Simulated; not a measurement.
# Timings for SnI4: ωB97X-V and PBE0

SnI4 has 5 atoms, and is taken here with a charge of −1 and with spin multiplicity 2. A run at the PBE0/def2-SVPD level (172 basis functions) finished in 13 s, on 2 threads of an Arm Neoverse V1. Every run below took under a minute.

Neighbour distances: Sn–I 2.68 Å. Single point with forces, run with an electronic-structure code. Settings: def2-TZVP (250 functions); unrestricted; core potential. ωB97X-V took 18 s on 4 threads of an Intel Xeon 6975P-C (Granite Rapids). Result: energy −1405.34443 hartree.

Another geometry was used too. Neighbour distances: Sn–I 2.69 Å. Single point, computed with an electronic-structure code. Settings: def2-SVPD (172 functions); unrestricted; no search from other starts; core potential. PBE0 took 13 s on 2 threads of an Arm Neoverse V1. Result: energy −1405.44747 hartree.

The PBE0/def2-SVPD run was launched with `dft run input.yaml --threads 2 --pin off --max-ram 4350MiB --events-out events.jsonl --progress --plain --runs-dir runs`.

Times are wall-clock times, each measured once on a shared host, where other jobs can slow it. The program was a development build of December 2026, and later builds may differ in speed. Unless noted, its times include a search for a lower state from other starts. Results belong to these settings; their convergence is not shown here.
